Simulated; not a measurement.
# The cost of calculations on Si2S2

Si2S2 has 4 atoms, and is taken here as neutral and with spin multiplicity 5, which need not be its ground state. A run at the CCSD(T)/def2-TZVPP level (168 basis functions) needed 9.5 s, on 4 threads of an Arm Neoverse V2, building on an earlier run.

Neighbour distances: Si–S 2.18 Å, Si–Si 2.48 Å. Single points, computed with an electronic-structure code. Settings: unrestricted; no search from other starts; started from an earlier run. Hardware for each run: 4 threads of an Arm Neoverse V2.

| Method | Basis | Energy (hartree) | Correlation energy (hartree) | Wall time | Notes |
| --- | --- | --- | --- | --- | --- |
| LDA | def2-TZVP (148 functions) | −1370.28694 | – | 0.85 s |  |
| PBE-D4 | def2-TZVP (148 functions) | −1374.70262 | – | 1.6 s |  |
| r²SCAN-D4 | def2-TZVP (148 functions) | −1375.22572 | – | 4.1 s |  |
| HF | def2-TZVP (148 functions) | −1372.90465 | – | 1.1 s |  |
| HSE06-D4 | def2-TZVP (148 functions) | −1374.78475 | – | 2.4 s |  |
| PBE0-D4 | def2-TZVP (148 functions) | −1374.81181 | – | 2.1 s |  |
| ωB97X-V | def2-TZVP (148 functions) | −1375.07775 | – | 5.5 s |  |
| MP2 | def2-TZVP (148 functions) | −1373.38498 | −0.48031 | 1.2 s | 20 frozen orbitals |
| RPA@PBE | def2-TZVP (148 functions) | −1373.69438 | −0.85392 | 2.2 s | 20 frozen orbitals |
| CCSD(T) | def2-TZVPP (168 functions) | −1373.46544 | −0.56043 | 9.5 s | 20 frozen orbitals |

No ratio to PBE-D4/def2-TZVP is drawn for the higher levels, because of different settings or a start from an earlier run.

The CCSD(T)/def2-TZVPP run was launched with `dft run in.yaml --threads 4 --pin off --events-out ev --progress --plain --max-ram 3916MiB`.

Times are wall-clock times, each measured once on a host shared with other jobs, which makes it rough. The program was a development build of December 2026, and later builds may differ in speed. The results hold for the settings shown, and need not be converged.
